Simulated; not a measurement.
# What PBE and CCSD(T) cost for Si2H7O

Si2H7O (SMILES [OH-].[SiH3][SiH3]) has 10 atoms, and is taken here with a charge of −1 and with spin multiplicity 1. A run at the CCSD(T)/def2-TZVPPD level (255 basis functions) took 33 s, on 4 threads of an Intel Xeon 6975P-C (Granite Rapids).

Neighbour distances: Si–Si 2.56 Å, Si–H 1.50 to 1.52 Å, O–H 0.96 Å. No bond of normal length joins HO and Si2H6, which come within 3.51 Å. Single points, computed with an electronic-structure code. Settings: def2-TZVPPD (255 functions). Each run used 4 threads of an Intel Xeon 6975P-C (Granite Rapids).

| Method | Energy (hartree) | Correlation energy (hartree) | HOMO–LUMO gap (eV) | Wall time | Notes |
| --- | --- | --- | --- | --- | --- |
| PBE-D4 | −658.03107 | – | – | 2.0 s |  |
| r²SCAN-D4 | −658.31385 | – | – | 2.1 s |  |
| B3LYP-D4 | −658.47685 | – | – | 1.7 s |  |
| PBE0-D4 | −658.07729 | – | 2.98 | 1.9 s |  |
| ωB97M-V | −658.31230 | – | – | 4.9 s |  |
| CCSD(T) | −657.37873 | −0.62887 | – | 33 s | 11 frozen orbitals |

At the same numerical settings on the same kind of machine, r²SCAN-D4 took about as long as PBE-D4, ωB97M-V about 2.4 times as long and CCSD(T) about 16 times as long.

The CCSD(T) run was launched with `dft run in.yaml --threads 4 --pin off --events-out ev --progress --plain --max-ram 9574MiB`.

Times are wall-clock times, each measured once on a host shared with other jobs, which makes it rough. The program was a development build of December 2026, and later builds may differ in speed. Unless noted, its times include a search for a lower state from other starts. The results hold for the settings shown, and need not be converged.
